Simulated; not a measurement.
# NiAs2H8 at 3 levels of theory: results, times and hardware

NiAs2H8 has 11 atoms, and is taken here with a charge of −1 and with spin multiplicity 2. A run at the PBE0-D4/def2-TZVPD level (228 basis functions) took 25 s, on 4 threads of an Arm Neoverse V1, building on an earlier run. Every run below took under a minute.

Neighbour distances: Ni–As 2.20 Å, As–H 1.51 to 1.52 Å, Ni–H 1.51 Å. Single points, computed with an electronic-structure code. Settings: def2-TZVPD (228 functions); unrestricted; no search from other starts; started from an earlier run. Each one ran with 4 threads of an Arm Neoverse V1.

| Method | Energy (hartree) | Wall time |
| --- | --- | --- |
| PBE-D4 | −5983.96727 | 9.5 s |
| r²SCAN-D4 | −5984.83517 | 23 s |
| PBE0-D4 | −5984.05945 | 25 s |

No ratio to PBE-D4 is drawn for r²SCAN-D4 or PBE0-D4, because of a start from an earlier run. The highest filled level lies above zero in at least one run, where the extra charge is then held only by the finite basis.

The PBE0-D4 run was launched with `dft run in.yaml --threads 4 --pin off --events-out ev --progress --plain --max-ram 3916MiB`.

Times are wall-clock times, each measured once on a host shared with other jobs, which makes it rough. The program was a development build of December 2026, and later builds may differ in speed. The results hold for the settings shown, and need not be converged.
